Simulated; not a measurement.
# C8H4Se: results and run times by method

C8H4Se (SMILES C#Cc1c[se]c(C#C)c1) has 13 atoms, and is taken here as neutral and with spin multiplicity 1. A run at the CCSD(T)/def2-SVP level (164 basis functions) needed 2.4 min, on 2 threads of an AMD EPYC 7R43 (Zen 3). Every run below took under five minutes.

Neighbour distances: C–Se 1.86 to 1.90 Å, C–C 1.23 to 1.44 Å, C–H 1.08 to 1.10 Å. Single points, computed with an electronic-structure code. Each run used 2 threads of an AMD EPYC 7R43 (Zen 3).

| Method | Basis | Energy (hartree) | Correlation energy (hartree) | Wall time | Notes |
| --- | --- | --- | --- | --- | --- |
| MP2 | def2-TZVPP (352 functions) | −2706.56401 | −1.50329 | 35 s | 17 frozen orbitals |
| CCSD(T) | def2-SVP (164 functions) | −2705.77043 | −1.34485 | 2.4 min | 17 frozen orbitals |

No ratio is drawn from the two times, since the runs differ in settings.

Another geometry was used too. Neighbour distances: C–Se 1.85 to 1.89 Å, C–C 1.20 to 1.42 Å, C–H 1.05 to 1.08 Å. Single point, computed with an electronic-structure code. Settings: def2-SVP (164 functions); no search from other starts. r²SCAN-D4 took 4.5 s on 2 threads of an AMD EPYC 7R43 (Zen 3). Result: energy −2707.95076 hartree, HOMO–LUMO gap 3.52 eV.

The CCSD(T)/def2-SVP run was launched with `dft run input.yaml --threads 2 --pin off --max-ram 5220MiB --events-out events.jsonl --progress --plain --runs-dir runs`.

Each time is the wall time of a single run on a shared host, where other jobs can slow it. The program was a development build of December 2026, and later builds may differ in speed. Unless noted, its times include a search for a lower state from other starts. Results belong to these settings; their convergence is not shown here.
